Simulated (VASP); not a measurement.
# The cost of calculations on La2Au2Sb4

The system is a disordered cell of composition La2Au2Sb4. A run at the r²SCAN level (8 atoms, 3×3×3 k mesh) finished in 7.1 min in VASP, with 1 MPI rank on an Intel Xeon. Every run below took under ten minutes.

Cell: 8 atoms, edges of 6.278, 6.212 and 5.655 Å, angles of 94.3°, 89.2° and 89.4°, 27.49 Å³ per atom. Single point with forces and stress, run with VASP 6.6.1. Settings: plane waves to 440 eV with PAW (Au, La, Sb); a 3×3×3 k mesh; no spin polarisation. r²SCAN took 7.1 min with 1 MPI rank on an Intel Xeon. Result: no gap, pressure 12.3 GPa, largest force 3.032 eV/Å.

The forces show that the atoms are well away from equilibrium. The time of r²SCAN includes a first step with PBE, which took 88 s.

Another structure of this composition: 8 atoms, edges of 5.753, 6.526 and 5.271 Å, angles of 93°, 86.7° and 90.3°, 24.66 Å³ per atom. Single point with forces, stress and fields on a grid, computed with VASP 6.6.1. Settings: plane waves to 520 eV with PAW (Au, La, Sb); a 3×2×3 k mesh; no spin polarisation. PBE took 2.8 min with 1 MPI rank on an Intel Xeon Platinum 8375C (Ice Lake). Result: no gap, pressure 17.1 GPa, largest force 1.786 eV/Å.

The forces show that the atoms are well away from equilibrium.

Each step of the r²SCAN run was launched with `mpirun -np 1 vasp_std > vasp.out`.

Times are wall-clock times, each measured once on a host shared with other jobs, which makes it rough. The 3×2×3 mesh is coarse, and a denser one would cost more. The results hold for the settings shown, and need not be converged.
